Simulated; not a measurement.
# How long does r²SCAN take for Rh4AsP?

The system is a crystal of composition Rh4AsP. A run at the r²SCAN level (6 atoms, 12×12×12 k mesh) took 7.8 min, on 1 thread of an Arm Neoverse V1. Every run below took under ten minutes.

Cell: 6 atoms, space group R-3m, edges of 6.909 Å, angles of 33.6°, 14.96 Å³ per atom. Single points with forces, stress, bands on a path, DOS, Bader charges, populations and fields on a grid, run with an electronic-structure code. Settings: a 12×12×12 k mesh; no spin polarisation. Hardware for each run: 1 thread of an Arm Neoverse V1.

| Method | Basis | Gap (eV) | Pressure (GPa) | Largest force (eV/Å) | Wall time |
| --- | --- | --- | --- | --- | --- |
| LDA | PAW, 420 eV | none | −12.1 | 0.011 | 4.1 min |
| PBE | PAW, 420 eV | none | 0.0 | 0.005 | 4.2 min |
| r²SCAN | PAW, 500 eV | none | −4.7 | 0.014 | 7.8 min |

No ratio to PBE is drawn for r²SCAN, since the runs differ in settings.

The r²SCAN run was launched with `dft run input.yaml --threads 1 --pin off --max-ram 2560MiB --backend cpu --events-out ev --progress --plain --runs-dir out`.

Each time is the wall time of a single run on a shared host, where other jobs can slow it. The program was a development build of December 2026, and later builds may differ in speed. The results hold for the settings shown, and need not be converged.
